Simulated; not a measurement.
# CH6GaInSi: results and run times by method

CH6GaInSi has 10 atoms, and is taken here as neutral and with spin multiplicity 1. A run at the r²SCAN-D4/def2-SVP level (120 basis functions) needed 3.0 s, on 2 threads of an Intel Xeon Platinum 8375C (Ice Lake). Every run below took under ten seconds.

Neighbour distances include: In–Ga 3.21 Å, In–Si 2.84 Å, In–C 2.37 Å, Ga–Si 2.84 Å. No bond of normal length joins CH5GaInSi and H, which come within 2.10 Å. Single points, computed with an electronic-structure code. Hardware for each run: 2 threads of an Intel Xeon Platinum 8375C (Ice Lake).

| Method | Basis | Energy (hartree) | HOMO–LUMO gap (eV) | Wall time | Notes |
| --- | --- | --- | --- | --- | --- |
| r²SCAN-D4 | def2-SVP (120 functions) | −2445.75251 | 2.12 | 3.0 s | no search from other starts; core potential |
| HF | STO-3G (65 functions) | −7910.03629 | – | 9.3 s |  |

No cost ratio is given, since the runs differ in settings.

The r²SCAN-D4/def2-SVP run was launched with `dft run input.yaml --threads 2 --pin off --max-ram 4350MiB --events-out events.jsonl --progress --plain --runs-dir runs`.

Times are wall-clock times, each measured once on a host shared with other jobs, which makes it rough. The program was a development build of December 2026, and later builds may differ in speed. Unless noted, its times include a search for a lower state from other starts. Results belong to these settings; their convergence is not shown here.
